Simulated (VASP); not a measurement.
The cost of calculations on Ga2SnO

The system is a crystal of composition Ga2SnO. A run at the r²SCAN level (4 atoms, 10×10×6 k mesh) finished in 12 min in VASP, with 1 MPI rank on an AMD EPYC (Zen 5).

Cell: 4 atoms, space group P-4m2, edges of 3.086, 3.086 and 8.212 Å, angles of 90°, 19.56 Å³ per atom. Single points with forces and stress, run with VASP 6.6.1. Settings: a 10×10×6 k mesh; no spin polarisation.

Method  Basis                        Gap (eV)  Pressure (GPa)  Largest force (eV/Å)  Wall time  Hardware
PBE     PAW (Ga_d, O, Sn_d), 600 eV  none      0.1             0.055                 2.7 min    1 MPI rank, Intel Xeon
r²SCAN  PAW (Ga_d, O, Sn_d), 660 eV  none      −2.9            0.277                 12 min     1 MPI rank, AMD EPYC (Zen 5)

No cost ratio is given, since the runs differ in hardware and settings. The time of r²SCAN includes a first step with PBE, which took 2.8 min.

Each step of the r²SCAN run was launched with:
    mpirun -np 1 vasp_std > vasp.out

Each time is the wall time of a single run on a host shared with other jobs, which makes it rough. Results belong to these settings; their convergence is not shown here.
